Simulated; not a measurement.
TiPN3 at 5 levels of theory: results, times and hardware

The system is a crystal of composition TiPN3. A run at the HSE06 level (5 atoms, 6×4×4 k mesh) took 43 s, on 4 threads of an Arm Neoverse V2. Every run below took under a minute.

Cell: 5 atoms, space group Amm2, edges of 2.825, 5.008 and 5.008 Å, angles of 64°, 90° and 90°, 12.74 Å³ per atom. Single points with forces and stress, computed with an electronic-structure code. Settings: no spin polarisation.

Method  Basis        k mesh  Gap (eV)  Pressure (GPa)  Largest force (eV/Å)  Wall time  Hardware                    Notes
PBE     PAW, 420 eV  6×4×4   0.59      4.0             0.251                 1.7 s      4 threads, Arm Neoverse V1
r²SCAN  PAW, 500 eV  10×6×6  0.89      0.0             0.005                 7.5 s      4 threads, Arm Neoverse V2  also bands on a path
HSE06   PAW, 420 eV  6×4×4   1.74      −2.1            0.246                 43 s       4 threads, Arm Neoverse V2  also bands on a path
PBE0    PAW, 420 eV  6×4×4   2.48      −2.2            0.253                 41 s       4 threads, Arm Neoverse V2  also bands on a path

No ratio to PBE is drawn for r²SCAN, HSE06 or PBE0, since the runs differ in hardware and settings. From PBE to HSE06 the gap goes from 0.59 to 1.74 eV.

Starting cell: 5 atoms, space group Amm2, edges of 2.837, 5.054 and 5.054 Å, angles of 63.8°, 90° and 90°, 13.01 Å³ per atom. Relaxations of cell and atoms, computed with an electronic-structure code. Settings: an 8×6×6 k mesh; no spin polarisation. Each run used 4 threads of an Arm Neoverse V2.

Method  Basis        Relaxed volume (Å³/atom)  Gap (eV)  Wall time
LDA     PAW, 420 eV  12.45                     0.52      16 s
r²SCAN  PAW, 500 eV  12.74                     0.89      24 s

No ratio is drawn from the two times, since the runs differ in settings.

The HSE06 run was launched with:
    dft run input.yaml --threads 4 --pin off --max-ram 5529MiB --backend cpu --events-out ev --progress --plain --runs-dir out

Times are wall-clock times, each measured once on a host shared with other jobs, which makes it rough. The program was a development build of December 2026, and later builds may differ in speed. Gaps are read on the k mesh, which can miss the band edges. Results belong to these settings; their convergence is not shown here.
